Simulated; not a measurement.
# CHAlBBrCl at 2 levels of theory: results, times and hardware

CHAlBBrCl has 6 atoms, and is taken here as neutral and with spin multiplicity 2. A run at the r²SCAN-D4/def2-SVP level (101 basis functions) finished in 3.6 s, on 2 threads of an Intel Xeon at 2.7 GHz. Every run below took under ten seconds.

Neighbour distances include: Al–Br 2.32 Å, Al–Cl 2.38 Å, B–Cl 1.74 Å, Al–C 2.01 Å. Single points, computed with an electronic-structure code. Settings: unrestricted. Each one ran with 2 threads of an Intel Xeon at 2.7 GHz.

| Method | Basis | Energy (hartree) | Wall time | Notes |
| --- | --- | --- | --- | --- |
| r²SCAN-D4 | def2-SVP (101 functions) | −3339.66831 | 3.6 s | no search from other starts |
| HF | STO-3G (47 functions) | −3300.58819 | 1.5 s |  |

No ratio is drawn from the two times, since the runs differ in settings. ⟨S²⟩ of the unrestricted determinant reaches 0.98, against 0.75 for a pure spin state.

The r²SCAN-D4/def2-SVP run was launched with `dft run input.yaml --threads 2 --pin off --max-ram 4350MiB --events-out events.jsonl --progress --plain --runs-dir runs`.

Each time is the wall time of a single run on a shared host, where other jobs can slow it. The program was a development build of December 2026, and later builds may differ in speed. Unless noted, its times include a search for a lower state from other starts. Results belong to these settings; their convergence is not shown here.
